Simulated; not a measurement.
# Si3NH8F: results and run times by method

Si3NH8F (SMILES F[SiH2]N[SiH2][SiH3]) has 13 atoms, and is taken here as neutral and with spin multiplicity 1. A run at the CCSD(T)/def2-TZVPP level (300 basis functions) finished in 4.4 min, on 4 threads of an Arm Neoverse V2.

Neighbour distances include: Si–Si 2.34 Å, Si–F 1.60 Å, Si–N 1.71 to 1.74 Å, Si–H 1.48 to 1.49 Å. Single points, run with an electronic-structure code. Each one ran with 4 threads of an Arm Neoverse V2.

| Method | Basis | Energy (hartree) | Correlation energy (hartree) | HOMO–LUMO gap (eV) | Dipole (D) | Wall time | Notes |
| --- | --- | --- | --- | --- | --- | --- | --- |
| PBE-D4 | def2-TZVPP (300 functions) | −1027.47315 | – | 5.20 | 1.60 | 2.9 s | also forces |
| r²SCAN-D4 | def2-TZVPP (300 functions) | −1027.94268 | – | 5.78 | 1.63 | 5.5 s | also forces |
| PBE0-D4 | def2-TZVPP (300 functions) | −1027.57005 | – | 7.24 | – | 3.6 s |  |
| ωB97M-V | def2-TZVPP (300 functions) | −1027.96794 | – | 11.04 | 1.64 | 14 s | also forces |
| ωB97X-V | def2-TZVPP (300 functions) | −1027.90809 | – | 11.54 | – | 9.0 s |  |
| B2PLYP | def2-TZVPP (300 functions) | −1027.63230 | – | – | – | 6.5 s | 17 frozen orbitals |
| MP2 | def2-QZVPP (564 functions) | −1026.50902 | −0.90253 | – | – | 28 s | 17 frozen orbitals |
| CCSD(T) | def2-TZVPP (300 functions) | −1026.49727 | −0.92628 | – | – | 4.4 min | 17 frozen orbitals |

On like hardware and at like settings, r²SCAN-D4/def2-TZVPP took about 1.9 times as long as PBE-D4/def2-TZVPP, and ωB97M-V/def2-TZVPP about 4.7 times. No ratio to PBE-D4/def2-TZVPP is drawn for the other higher levels, since the runs differ in settings.

The CCSD(T)/def2-TZVPP run was launched with `dft run in.yaml --threads 4 --pin off --events-out ev --progress --plain --max-ram 10444MiB`.

Times are wall-clock times, each measured once on a host shared with other jobs, which makes it rough. The program was a development build of December 2026, and later builds may differ in speed. Unless noted, its times include a search for a lower state from other starts. Results belong to these settings; their convergence is not shown here.
